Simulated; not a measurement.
# C6H5NO: results and run times by method

C6H5NO (SMILES C#Cc1cc(O)c[nH]1) has 13 atoms, and is taken here as neutral and with spin multiplicity 1. A run at the CCSD(T)/def2-SVP level (137 basis functions) finished in 73 s, on 2 threads of an Intel Xeon at 2.5 GHz (Skylake/Cascade Lake). Every run below took under five minutes.

Neighbour distances include: C–O 1.35 Å, C–N 1.37 Å, C–C 1.22 to 1.41 Å, O–H 0.96 Å. Single points, computed with an electronic-structure code. Each run used 2 threads of an Intel Xeon at 2.5 GHz (Skylake/Cascade Lake).

| Method | Basis | Energy (hartree) | Correlation energy (hartree) | Wall time | Notes |
| --- | --- | --- | --- | --- | --- |
| MP2 | def2-TZVPP (318 functions) | −360.84855 | −1.37102 | 35 s | 8 frozen orbitals |
| CCSD(T) | def2-SVP (137 functions) | −360.26813 | −1.19824 | 73 s | 8 frozen orbitals |

No cost ratio is given, since the runs differ in settings.

Another geometry was used too. Neighbour distances include: C–O 1.36 Å, C–N 1.36 Å, C–C 1.20 to 1.41 Å, O–H 0.96 Å. Single point, computed with an electronic-structure code. Settings: def2-SVP (137 functions); no search from other starts. r²SCAN-D4 took 5.7 s on 2 threads of an Intel Xeon at 2.5 GHz (Skylake/Cascade Lake). Result: energy −361.06931 hartree, HOMO–LUMO gap 3.99 eV.

The CCSD(T)/def2-SVP run was launched with `dft run input.yaml --threads 2 --pin off --max-ram 5220MiB --events-out events.jsonl --progress --plain --runs-dir runs`.

Each time is the wall time of a single run on a shared host, where other jobs can slow it. The times of the program are those of a development build of December 2026. Unless noted, its times include a search for a lower state from other starts. The results hold for the settings shown, and need not be converged.
